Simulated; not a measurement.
# AlSi2SbH: results and run times by method

AlSi2SbH has 5 atoms, and is taken here with a charge of +1 and with spin multiplicity 3, which need not be its ground state. A run at the r²SCAN-D4/def2-SVP level (85 basis functions) finished in 4.2 s, on 1 thread of an Intel Xeon 6975P-C (Granite Rapids). Every run below took under a minute.

Neighbour distances include: Si–Sb 2.77 Å, Al–Sb 2.68 Å, Si–Si 2.40 Å, Al–Si 2.46 to 2.51 Å. Single points, computed with an electronic-structure code. Settings: unrestricted. Each one ran with 1 thread of an Intel Xeon 6975P-C (Granite Rapids).
- r²SCAN-D4 (def2-SVP, 85 functions; no search from other starts; core potential): 4.2 s; energy −1061.69205 hartree
- HF (STO-3G, 55 functions): 13 s; energy −7061.92937 hartree

No cost ratio is given, since the runs differ in settings. ⟨S²⟩ of the unrestricted determinant reaches 2.62, against 2.00 for a pure spin state.

The r²SCAN-D4/def2-SVP run was launched with `dft run input.yaml --threads 1 --pin off --max-ram 2610MiB --events-out events.jsonl --progress --plain --runs-dir runs`.

Each time is the wall time of a single run on a host shared with other jobs, which makes it rough. The program was a development build of December 2026, and later builds may differ in speed. Unless noted, its times include a search for a lower state from other starts. The results hold for the settings shown, and need not be converged.
